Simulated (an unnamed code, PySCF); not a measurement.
# Timings for C5H5BO2: r²SCAN, CCSD(T) and more

C5H5BO2 (SMILES CC#CC#CB(O)O) has 13 atoms, and is taken here as neutral and with spin multiplicity 1. A run at the CCSD(T)/def2-SVP level (137 basis functions) finished in 21 s in the unnamed code, on 4 threads of an Arm Neoverse V2.

Neighbour distances include: B–O 1.37 Å, C–C 1.22 to 1.45 Å, B–C 1.54 Å, O–H 0.96 Å. Single points, run with the unnamed code. Each one ran with 4 threads of an Arm Neoverse V2.
- MP2 (def2-TZVPP, 318 functions; 8 frozen orbitals): 5.4 s; energy −368.15786 hartree, correlation energy −1.33543 hartree
- CCSD(T) (def2-SVP, 137 functions; 8 frozen orbitals): 21 s; energy −367.56147 hartree, correlation energy −1.16384 hartree

No cost ratio is given, since the runs differ in settings.

Another geometry was used too. Neighbour distances include: B–O 1.36 Å, C–C 1.21 to 1.44 Å, B–C 1.52 Å, O–H 0.96 Å. TDDFT calculation with polarisability, run with PySCF 2.14.0 (with in-house routines). Settings: def2-SVPD (206 functions); density fitting; PBE0 (6 singlets and 2 triplets). Result: lowest singlet excitation 4.17 eV, HOMO–LUMO gap 5.90 eV.

Neighbour distances include: B–O 1.36 Å, C–C 1.21 to 1.44 Å, B–C 1.52 Å, O–H 0.96 Å. Single point, run with the unnamed code. Settings: def2-SVP (137 functions); no search from other starts. r²SCAN-D4 took 1.2 s on 4 threads of an Arm Neoverse V2. Result: energy −368.35984 hartree.

The CCSD(T)/def2-SVP run was launched with `dft run input.yaml --threads 4 --pin off --max-ram 7830MiB --events-out events.jsonl --progress --plain --runs-dir runs`.

Times are wall-clock times, each measured once on a shared host, where other jobs can slow it. The times of the unnamed code are those of a development build of December 2026. Unless noted, its times include a search for a lower state from other starts. Results belong to these settings; their convergence is not shown here.
